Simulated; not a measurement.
How long does CCSD(T) take for WHO?

WHO has 3 atoms, and is taken here with a charge of +1 and with spin multiplicity 5, which need not be its ground state. A run at the CCSD(T)/def2-QZVPP level (168 basis functions) took 27 s, on one NVIDIA H100 GPU and 2 threads of an AMD EPYC 7R13 (Zen 3). Every run below took under five minutes.

Neighbour distances: W–O 1.97 Å, W–H 1.72 Å. Single points, computed with an electronic-structure code. Settings: unrestricted; core potential.

Method    Basis                       Energy (hartree)  Correlation energy (hartree)  Wall time  Hardware                                            Notes
BLYP      def2-QZVPP (168 functions)  −142.46908        –                             9.0 s      1 × NVIDIA H100 + 2 threads, AMD EPYC 7R13 (Zen 3)
PBE       def2-QZVPP (168 functions)  −142.44192        –                             9.5 s      1 × NVIDIA H100 + 2 threads, AMD EPYC 7R13 (Zen 3)
B97M-V    def2-QZVPP (168 functions)  −142.45629        –                             10 s       1 × NVIDIA H100 + 2 threads, AMD EPYC 7R13 (Zen 3)
r²SCAN    def2-QZVPP (168 functions)  −142.48675        –                             10 s       1 × NVIDIA H100 + 2 threads, AMD EPYC 7R13 (Zen 3)
HF        def2-QZVPP (168 functions)  −141.51528        –                             26 s       1 thread, AMD EPYC 7R13 (Zen 3)
B3LYP     def2-QZVPP (168 functions)  −142.50188        –                             5.5 s      1 × NVIDIA H100 + 2 threads, AMD EPYC 7R13 (Zen 3)
PBE0      def2-QZVPP (168 functions)  −142.38721        –                             4.9 s      1 × NVIDIA H100 + 2 threads, AMD EPYC 7R13 (Zen 3)
ωB97M-V   def2-QZVPP (168 functions)  −142.35550        –                             6.0 s      1 × NVIDIA H100 + 2 threads, AMD EPYC 7R13 (Zen 3)
B2PLYP    def2-QZVPP (168 functions)  −142.23936        –                             3.6 s      1 × NVIDIA H100 + 2 threads, AMD EPYC 7R13 (Zen 3)  5 frozen orbitals
RPA@PBE   def2-SVP (51 functions)     −141.80130        −0.49192                      16 s       1 thread, Arm Neoverse V1                           5 frozen orbitals
CCSD(T)   def2-QZVPP (168 functions)  −141.87970        −0.36441                      27 s       1 × NVIDIA H100 + 2 threads, AMD EPYC 7R13 (Zen 3)  5 frozen orbitals
CCSDT(Q)  def2-SVP (51 functions)     −141.67407        −0.28223                      2.1 min    1 thread, Arm Neoverse V1                           5 frozen orbitals

No ratio to PBE/def2-QZVPP is drawn for the higher levels, because of different hardware or settings or searches for a lower state. The T1 diagnostic reaches 0.062, so coupled cluster is less dependable here than usual.

The CCSD(T)/def2-QZVPP run was launched with:
    dft run in.yaml --threads 2 --pin off --events-out ev --progress --plain --max-ram 24576MiB --backend cuda --devices 0, --max-vram 18GiB

Each time is the wall time of a single run on a shared host, where other jobs can slow it. Other jobs may have used the GPU too. The program was a development build of December 2026, and later builds may differ in speed. Unless noted, its times include a search for a lower state from other starts. Results belong to these settings; their convergence is not shown here.
